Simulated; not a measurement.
How long does r²SCAN take for C6H4N2Se?

C6H4N2Se (SMILES C=CC#Cc1cnn[se]1) has 13 atoms, and is taken here as neutral and with spin multiplicity 1. A run at the r²SCAN-D4/def2-SVP level (164 basis functions) finished in 2.2 s, on 2 threads of an Intel Xeon 6975P-C (Granite Rapids).

Neighbour distances include: N–Se 1.85 Å, C–Se 1.87 Å, N–N 1.24 Å, C–N 1.33 Å. Single points, computed with an electronic-structure code. Each one ran with 2 threads of an Intel Xeon 6975P-C (Granite Rapids).

Method     Basis                     Energy (hartree)  HOMO–LUMO gap (eV)  Wall time  Notes
r²SCAN-D4  def2-SVP (164 functions)  −2741.22956       2.72                2.2 s      no search from other starts
HF         STO-3G (62 functions)     −2707.61232       –                   0.38 s

No ratio is drawn from the two times, since the runs differ in settings.

The r²SCAN-D4/def2-SVP run was launched with:
    dft run input.yaml --threads 2 --pin off --max-ram 5220MiB --events-out events.jsonl --progress --plain --runs-dir runs

Each time is the wall time of a single run on a shared host, where other jobs can slow it. The program was a development build of December 2026, and later builds may differ in speed. Unless noted, its times include a search for a lower state from other starts. The results hold for the settings shown, and need not be converged.
